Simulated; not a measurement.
# Timings for C3H6OSi: LDA, CCSD(T) and more

C3H6OSi (SMILES OCC#C[SiH3]) has 11 atoms, and is taken here as neutral and with spin multiplicity 1. A run at the CCSD(T)/def2-TZVPP level (250 basis functions) finished in 2.1 min, on 4 threads of an Arm Neoverse V1. Every run below took under five minutes.

Neighbour distances include: Si–C 1.82 Å, C–O 1.41 Å, C–C 1.21 to 1.46 Å, Si–H 1.48 Å. Single points, computed with an electronic-structure code. Hardware for each run: 4 threads of an Arm Neoverse V1.

| Method | Basis | Energy (hartree) | Correlation energy (hartree) | HOMO–LUMO gap (eV) | Dipole (D) | Wall time | Notes |
| --- | --- | --- | --- | --- | --- | --- | --- |
| LDA | def2-TZVPP (250 functions) | −479.85000 | – | 5.14 | – | 1.1 s |  |
| BLYP-D4 | def2-TZVPP (250 functions) | −482.60942 | – | 5.26 | – | 1.8 s |  |
| B97M-V | def2-TZVPP (250 functions) | −482.56415 | – | 5.82 | – | 8.5 s |  |
| r²SCAN-D4 | def2-TZVPP (250 functions) | −482.52238 | – | 5.77 | 1.06 | 4.2 s | also forces |
| HSE06-D4 | def2-TZVPP (250 functions) | −482.29669 | – | 6.73 | – | 2.7 s |  |
| PBE0-D4 | def2-TZVPP (250 functions) | −482.31402 | – | 7.51 | – | 2.4 s |  |
| r²SCAN0-D4 | def2-TZVPP (250 functions) | −482.49355 | – | 7.82 | – | 4.1 s |  |
| PBE-QIDH | def2-TZVPP (250 functions) | −482.19424 | – | – | – | 4.8 s | 9 frozen orbitals |
| MP2 | def2-QZVPP (478 functions) | −481.82714 | −0.89094 | – | – | 20 s | 9 frozen orbitals |
| RPA@PBE | def2-TZVPP (250 functions) | −482.23270 | −1.37112 | – | – | 4.5 s | 9 frozen orbitals |
| CCSD(T) | def2-TZVPP (250 functions) | −481.82612 | −0.90740 | – | – | 2.1 min | 9 frozen orbitals |

With matching settings and hardware, PBE-QIDH/def2-TZVPP took about 4.4 times as long as LDA/def2-TZVPP, RPA@PBE/def2-TZVPP about 4.1 times and CCSD(T)/def2-TZVPP about 110 times. No ratio to LDA/def2-TZVPP is drawn for r²SCAN-D4/def2-TZVPP or MP2/def2-QZVPP, since the runs differ in settings.

The CCSD(T)/def2-TZVPP run was launched with `dft run in.yaml --threads 4 --pin off --events-out ev --progress --plain --max-ram 10444MiB`.

Times are wall-clock times, each measured once on a shared host, where other jobs can slow it. The program was a development build of December 2026, and later builds may differ in speed. Unless noted, its times include a search for a lower state from other starts. Results belong to these settings; their convergence is not shown here.
